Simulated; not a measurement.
# How long does HSE06 take for Ag2BrF?

The system is a crystal of composition Ag2BrF. A run at the HSE06 level (4 atoms, 4×4×2 k mesh) took 21 s, on 4 threads of an Arm Neoverse N1.

Cell: 4 atoms, space group P4/mmm, edges of 3.894, 3.894 and 5.214 Å, angles of 90°, 19.77 Å³ per atom. Single points with forces and stress, computed with an electronic-structure code. Settings: plane waves to 420 eV with PAW; no spin polarisation. Each one ran with 4 threads of an Arm Neoverse N1.

| Method | k mesh | Gap (eV) | Pressure (GPa) | Wall time | Notes |
| --- | --- | --- | --- | --- | --- |
| PBE | 4×4×4 | 0.05 | 2.2 | 2.1 s | also fields on a grid |
| HSE06 | 4×4×2 | 1.41 | 1.8 | 21 s |  |

No ratio is drawn from the two times, since the runs differ in settings.

The HSE06 run was launched with `dft run input.yaml --threads 4 --pin off --max-ram 3686MiB --backend cpu --events-out ev --progress --plain --runs-dir out`.

Times are wall-clock times, each measured once on a shared host, where other jobs can slow it. The times of the program are those of a development build of December 2026. Gaps are read on the k mesh, which can miss the band edges. Results belong to these settings; their convergence is not shown here.
